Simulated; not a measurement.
LiMgN2H2Br at 2 levels of theory: results, times and hardware

LiMgN2H2Br has 7 atoms, and is taken here as neutral and with spin multiplicity 1. A run at the r²SCAN-D4/def2-SVP level (97 basis functions) finished in 5.4 s, on 1 thread of an Arm Neoverse V1. Every run below took under ten seconds.

Neighbour distances include: Mg–Br 2.74 Å, Li–Br 2.36 Å, Mg–N 1.97 Å, Li–Mg 2.89 Å. Single points, run with an electronic-structure code. Hardware for each run: 1 thread of an Arm Neoverse V1.

Method     Basis                    Energy (hartree)  Wall time  Notes
r²SCAN-D4  def2-SVP (97 functions)  −2891.93484       5.4 s      no search from other starts
HF         STO-3G (44 functions)    −2857.80980       0.36 s

No ratio is drawn from the two times, since the runs differ in settings.

The r²SCAN-D4/def2-SVP run was launched with:
    dft run input.yaml --threads 1 --pin off --max-ram 2610MiB --events-out events.jsonl --progress --plain --runs-dir runs

Times are wall-clock times, each measured once on a shared host, where other jobs can slow it. The times of the program are those of a development build of December 2026. Unless noted, its times include a search for a lower state from other starts. The results hold for the settings shown, and need not be converged.
